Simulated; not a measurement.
Timings for C5H6O: PBE, CCSD(T) and more

C5H6O (SMILES C=C1OC=C1C) has 12 atoms, and is taken here as neutral and with spin multiplicity 1. A run at the CCSD(T)/def2-TZVPP level (270 basis functions) needed 3.7 min, on 4 threads of an Arm Neoverse V1. Every run below took under five minutes.

Neighbour distances: C–O 1.40 to 1.42 Å, C–C 1.32 to 1.47 Å, C–H 1.08 to 1.09 Å. Single points, computed with an electronic-structure code. Hardware for each run: 4 threads of an Arm Neoverse V1.

Method     Basis                       Energy (hartree)  Correlation energy (hartree)  HOMO–LUMO gap (eV)  Dipole (D)  Wall time  Notes
PBE-D4     def2-TZVPP (270 functions)  −269.05574        –                             3.60                1.63        3.4 s      also forces
r²SCAN-D4  def2-TZVPP (270 functions)  −269.22635        –                             3.98                1.73        5.0 s      also forces
PBE0-D4    def2-TZVPP (270 functions)  −269.07024        –                             5.78                –           2.8 s
ωB97M-V    def2-TZVPP (270 functions)  −269.27071        –                             10.09               1.85        12 s       also forces
ωB97X-V    def2-TZVPP (270 functions)  −269.29589        –                             10.26               –           8.0 s
B2PLYP     def2-TZVPP (270 functions)  −269.15259        –                             –                   –           7.0 s      6 frozen orbitals
MP2        def2-QZVPP (522 functions)  −268.81669        −1.10169                      –                   –           30 s       6 frozen orbitals
CCSD(T)    def2-TZVPP (270 functions)  −268.81780        −1.11461                      –                   –           3.7 min    6 frozen orbitals

On like hardware and at like settings, r²SCAN-D4/def2-TZVPP took about 1.5 times as long as PBE-D4/def2-TZVPP, and ωB97M-V/def2-TZVPP about 3.4 times. No ratio to PBE-D4/def2-TZVPP is drawn for the other higher levels, since the runs differ in settings.

The CCSD(T)/def2-TZVPP run was launched with:
    dft run in.yaml --threads 4 --pin off --events-out ev --progress --plain --max-ram 10444MiB

Each time is the wall time of a single run on a host shared with other jobs, which makes it rough. The program was a development build of December 2026, and later builds may differ in speed. Unless noted, its times include a search for a lower state from other starts. Results belong to these settings; their convergence is not shown here.
